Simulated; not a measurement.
The cost of calculations on LiSiH2

LiSiH2 (SMILES [Li][SiH2]) has 4 atoms, and is taken here as neutral and with spin multiplicity 2. A run at the CCSD(T)/def2-TZVPP level (89 basis functions) finished in 4.2 s, on 2 threads of an Intel Xeon Platinum 8259CL (Cascade Lake).

Neighbour distances: Li–Si 2.37 Å, Si–H 1.50 Å. Single points, run with an electronic-structure code. Settings: def2-TZVPP (89 functions); unrestricted. Each run used 2 threads of an Intel Xeon Platinum 8259CL (Cascade Lake).

Method     Energy (hartree)  Correlation energy (hartree)  Wall time  Notes
PBE-D4     −297.98997        –                             1.2 s
r²SCAN-D4  −298.13390        –                             2.4 s
B3LYP-D4   −298.20033        –                             1.9 s
PBE0-D4    −298.02397        –                             1.4 s
ωB97M-V    −298.12454        –                             4.7 s
CCSD(T)    −297.69749        −0.18822                      4.2 s      5 frozen orbitals

No ratio to PBE-D4 is drawn for the higher levels, because of different settings or searches for a lower state.

The CCSD(T) run was launched with:
    dft run in.yaml --threads 2 --pin off --events-out ev --progress --plain --max-ram 4352MiB

Each time is the wall time of a single run on a shared host, where other jobs can slow it. The times of the program are those of a development build of December 2026. Unless noted, its times include a search for a lower state from other starts. Results belong to these settings; their convergence is not shown here.
